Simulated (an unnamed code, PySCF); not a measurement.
What CCSD(T) cost for C4H4N2

C4H4N2 (SMILES c1cncnc1) has 10 atoms, and is taken here as neutral and with spin multiplicity 1. A run at the CCSD(T)/def2-TZVPP level (242 basis functions) finished in 75 s in the unnamed code, on 4 threads of an Intel Xeon Platinum 8488C (Sapphire Rapids).

Neighbour distances: C–N 1.33 Å, C–C 1.38 Å, C–H 1.08 to 1.09 Å. Single points, computed with the unnamed code. Hardware for each run: 4 threads of an Intel Xeon Platinum 8488C (Sapphire Rapids).

Method        Basis                       Energy (hartree)  Correlation energy (hartree)  HOMO–LUMO gap (eV)  Dipole (D)  Wall time  Notes
BLYP-D4       def2-TZVPP (242 functions)  −264.35591        –                             3.68                –           1.4 s
revPBE-D4     def2-TZVPP (242 functions)  −264.38223        –                             3.66                –           1.4 s
B97M-V        def2-TZVPP (242 functions)  −264.41253        –                             4.37                –           4.1 s
r²SCAN-D4     def2-TZVPP (242 functions)  −264.27392        –                             4.10                2.29        2.6 s      also forces
CAM-B3LYP-D4  def2-TZVPP (242 functions)  −264.29513        –                             8.75                –           2.0 s
HSE06-D4      def2-TZVPP (242 functions)  −264.10418        –                             5.37                –           2.0 s
PBE0-D4       def2-TZVPP (242 functions)  −264.11856        –                             6.16                –           1.6 s
B2PLYP        def2-TZVPP (242 functions)  −264.20545        –                             –                   –           3.8 s      6 frozen orbitals
MP2           def2-QZVPP (462 functions)  −263.87696        −1.07641                      –                   –           17 s       6 frozen orbitals
RPA@PBE       def2-TZVPP (242 functions)  −264.30763        −1.57339                      –                   –           3.6 s      6 frozen orbitals
CCSD(T)       def2-TZVPP (242 functions)  −263.86740        −1.07794                      –                   –           75 s       6 frozen orbitals

With matching settings and hardware, B2PLYP/def2-TZVPP took about 2.7 times as long as BLYP-D4/def2-TZVPP, RPA@PBE/def2-TZVPP about 2.5 times and CCSD(T)/def2-TZVPP about 54 times. No ratio to BLYP-D4/def2-TZVPP is drawn for r²SCAN-D4/def2-TZVPP or MP2/def2-QZVPP, since the runs differ in settings.

Another geometry was used too. Neighbour distances: C–N 1.32 Å, C–C 1.39 Å, C–H 1.08 Å. Single points, run with PySCF 2.14.0.

Method   Basis                     Energy (hartree)  Correlation energy (hartree)  HOMO–LUMO gap (eV)  Dipole (D)  Notes
PBE      cc-pVDZ (104 functions)   −264.01591        –                             3.58                2.01
r²SCAN   cc-pVDZ (104 functions)   −264.19232        –                             4.05                2.08
PBE0     cc-pVDZ (104 functions)   −264.03433        –                             6.18                2.12
B2PLYP   cc-pVDZ (104 functions)   −264.06796        –                             –                   –           6 frozen orbitals
MP2      6-311G** (132 functions)  −263.62382        −0.87351                      –                   –           6 frozen orbitals; also forces
CCSD(T)  cc-pVDZ (104 functions)   −263.60721        −0.89268                      –                   –           6 frozen orbitals

The CCSD(T)/def2-TZVPP run was launched with:
    dft run in.yaml --threads 4 --pin off --events-out ev --progress --plain --max-ram 10444MiB

Each time is the wall time of a single run on a host shared with other jobs, which makes it rough. The times of the unnamed code are those of a development build of December 2026. Unless noted, its times include a search for a lower state from other starts. Results belong to these settings; their convergence is not shown here.
